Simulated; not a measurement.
# Timings for CH2FOSi: HF and BHLYP

CH2FOSi (SMILES [CH]=[Si](O)F) has 6 atoms, and is taken here as neutral and with spin multiplicity 2. A geometry optimisation at the BHLYP-D4/6-31G* level (68 basis functions) needed 72 s, on 1 thread of an Arm Neoverse V1.

Neighbour distances at the start include: Si–F 1.61 Å, Si–O 1.61 Å, Si–C 1.76 Å, O–H 0.95 Å. Geometry optimisations, computed with an electronic-structure code. Settings: unrestricted. Hardware for each run: 1 thread of an Arm Neoverse V1.

| Method | Basis | Energy (hartree) | Dipole (D) | Wall time |
| --- | --- | --- | --- | --- |
| HF | STO-3G (26 functions) | −495.95471 | 2.80 | 12 s |
| BHLYP-D4 | 6-31G* (68 functions) | −503.71087 | 2.15 | 72 s |

No cost ratio is given, since the runs differ in settings. ⟨S²⟩ of the unrestricted determinant reaches 1.58, against 0.75 for a pure spin state.

The BHLYP-D4/6-31G* run was launched with `dft run input.yaml --threads 1 --pin off --max-ram 2048MiB --backend cpu --events-out ev --progress --plain --runs-dir out`.

Times are wall-clock times, each measured once on a shared host, where other jobs can slow it. The program was a development build of December 2026, and later builds may differ in speed. Unless noted, its times include a search for a lower state from other starts. The results hold for the settings shown, and need not be converged.
